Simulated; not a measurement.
# Si2H3ClF2 at 12 levels of theory: results, times and hardware

Si2H3ClF2 (SMILES F[Si](F)([SiH3])Cl) has 8 atoms, and is taken here as neutral and with spin multiplicity 1. A run at the CCSD(T)/def2-TZVPP level (230 basis functions) needed 1.8 min, on 4 threads of an Arm Neoverse V1.

Neighbour distances: Si–Cl 2.03 Å, Si–Si 2.33 Å, Si–F 1.59 Å, Si–H 1.48 Å. Single points, run with an electronic-structure code. Each one ran with 4 threads of an Arm Neoverse V1.

| Method | Basis | Energy (hartree) | Correlation energy (hartree) | HOMO–LUMO gap (eV) | Dipole (D) | Wall time | Notes |
| --- | --- | --- | --- | --- | --- | --- | --- |
| LDA | def2-TZVPP (230 functions) | −1235.89733 | – | 6.37 | – | 1.2 s |  |
| BLYP-D4 | def2-TZVPP (230 functions) | −1240.97534 | – | 6.53 | – | 1.8 s |  |
| B97M-V | def2-TZVPP (230 functions) | −1240.64959 | – | 6.97 | – | 8.0 s |  |
| r²SCAN-D4 | def2-TZVPP (230 functions) | −1240.82680 | – | 7.05 | 1.82 | 4.7 s | also forces |
| HSE06-D4 | def2-TZVPP (230 functions) | −1240.37692 | – | 7.82 | – | 3.2 s |  |
| LC-ωPBE | def2-TZVPP (230 functions) | −1240.57184 | – | 13.45 | – | 2.4 s |  |
| PBE0-D4 | def2-TZVPP (230 functions) | −1240.40623 | – | 8.59 | – | 3.0 s |  |
| B2PLYP | def2-TZVPP (230 functions) | −1240.51388 | – | – | – | 4.6 s | 17 frozen orbitals |
| MP2 | def2-QZVPP (414 functions) | −1239.36380 | −1.01161 | – | – | 16 s | 17 frozen orbitals |
| RPA@PBE | def2-TZVPP (230 functions) | −1239.73106 | −1.49246 | – | – | 4.2 s | 17 frozen orbitals |
| CCSD(T) | def2-TZVPP (230 functions) | −1239.31011 | −0.99890 | – | – | 1.8 min | 17 frozen orbitals |

At the same numerical settings on the same kind of machine, B2PLYP/def2-TZVPP took about 3.8 times as long as LDA/def2-TZVPP, RPA@PBE/def2-TZVPP about 3.5 times and CCSD(T)/def2-TZVPP about 89 times. No ratio to LDA/def2-TZVPP is drawn for r²SCAN-D4/def2-TZVPP or MP2/def2-QZVPP, since the runs differ in settings.

Neighbour distances: Si–Cl 2.03 Å, Si–Si 2.33 Å, Si–F 1.59 Å, Si–H 1.48 Å. The geometry need not be a minimum. Single points, run with an electronic-structure code.

| Method | Basis | Energy (hartree) | Correlation energy (hartree) | Wall time | Hardware | Notes |
| --- | --- | --- | --- | --- | --- | --- |
| PBE-D4 | def2-TZVPP (230 functions) | −1240.31158 | – | 1.5 s | 4 threads, AMD EPYC 7R13 (Zen 3) |  |
| MP2 | def2-QZVPP (414 functions) | −1239.36380 | −1.01161 | 2.8 s | 1 × NVIDIA H100 + 4 threads, AMD EPYC 7R13 (Zen 3) | 17 frozen orbitals |
| CCSD(T) | def2-TZVPP (230 functions) | −1239.31011 | −0.99891 | 2.5 s | 1 × NVIDIA H100 + 4 threads, AMD EPYC 7R13 (Zen 3) | 17 frozen orbitals |

No ratio to PBE-D4/def2-TZVPP is drawn for MP2/def2-QZVPP or CCSD(T)/def2-TZVPP, since the runs differ in hardware or settings.

Neighbour distances at the start: Si–Cl 2.08 Å, Si–Si 2.35 Å, Si–F 1.63 Å, Si–H 1.49 Å. Geometry optimisation, run with an electronic-structure code. Settings: def2-TZVP (191 functions). PBE0-D4 took 14 s on one NVIDIA H100 GPU and 4 threads of an AMD EPYC 7R13 (Zen 3). Result: energy −1240.40552 hartree, dipole 1.91 D.

The CCSD(T)/def2-TZVPP (CPU) run was launched with `dft run in.yaml --threads 4 --pin off --events-out ev --progress --plain --max-ram 10444MiB`.

Each time is the wall time of a single run on a shared host, where other jobs can slow it. Other jobs may have used the GPU too. The times of the program are those of a development build of December 2026. Unless noted, its times include a search for a lower state from other starts. Results belong to these settings; their convergence is not shown here.
